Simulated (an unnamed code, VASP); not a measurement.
# The cost of calculations on Si23PO48

The system is a supercell of composition Si23PO48 with a charge of −1 per cell. A run at the HSE06 level (72 atoms, 1×1×1 k mesh) took 9.3 s in the unnamed code, on one NVIDIA H100 GPU and 4 threads of an AMD EPYC 7R13 (Zen 3), building on an earlier run.

Cell: 72 atoms, edges of 10.042, 10.042 and 11.019 Å, angles of 90°, 90° and 120°, 13.36 Å³ per atom. Single points with forces, run with the unnamed code. Settings: no spin polarisation. Each run used one NVIDIA H100 GPU and 4 threads of an AMD EPYC 7R13 (Zen 3).

| Method | Basis | k mesh | Gap (eV) | Largest force (eV/Å) | Wall time | Notes |
| --- | --- | --- | --- | --- | --- | --- |
| PBE | PAW (an earlier set), 420 eV | 2×2×2 shifted | 0.57 | 0.469 | 7.4 s | started from an earlier run; also populations and analysis of states |
| r²SCAN | PAW (an earlier set), 500 eV | 1×1×1 | 1.65 | 0.454 | 4.5 s |  |
| HSE06 | PAW (an earlier set), 420 eV | 1×1×1 | 1.82 | 0.628 | 9.3 s | started from an earlier run; also populations and analysis of states |

No ratio to PBE is drawn for r²SCAN or HSE06, since the runs differ in settings. At one k point in this cell, the results of HSE06 may be off.

The cell is the same as above. Single points with forces and stress, computed with VASP 6.6.1. Settings: a 1×1×1 k mesh; no spin polarisation.

| Method | Basis | Largest force (eV/Å) | Hardware | Notes |
| --- | --- | --- | --- | --- |
| PBE | PAW (O, P, Si), 520 eV | 0.065 | 1 MPI rank, AMD EPYC (Zen 5) |  |
| r²SCAN | PAW (O, P, Si), 580 eV | 0.545 | 1 MPI rank, AMD EPYC (Zen 5) | also fields on a grid |
| HSE06 | PAW (O, P, Si), 520 eV | 0.701 | 1 × NVIDIA H100 + 4 MPI ranks, AMD EPYC 7R13 (Zen 3) | PRECFOCK = Fast |

Each step of the HSE06 (VASP) run was launched with `mpirun -np 4 vasp_gam > vasp.out`.

Times are wall-clock times, each measured once on a shared host, where other jobs can slow it. Other jobs may have used the GPU too. The times of the unnamed code are those of a development build of December 2026. Gaps lie between the cell's highest filled and lowest empty level on the k mesh. The 1×1×1 mesh is coarse, and a denser one would cost more. The results hold for the settings shown, and need not be converged.
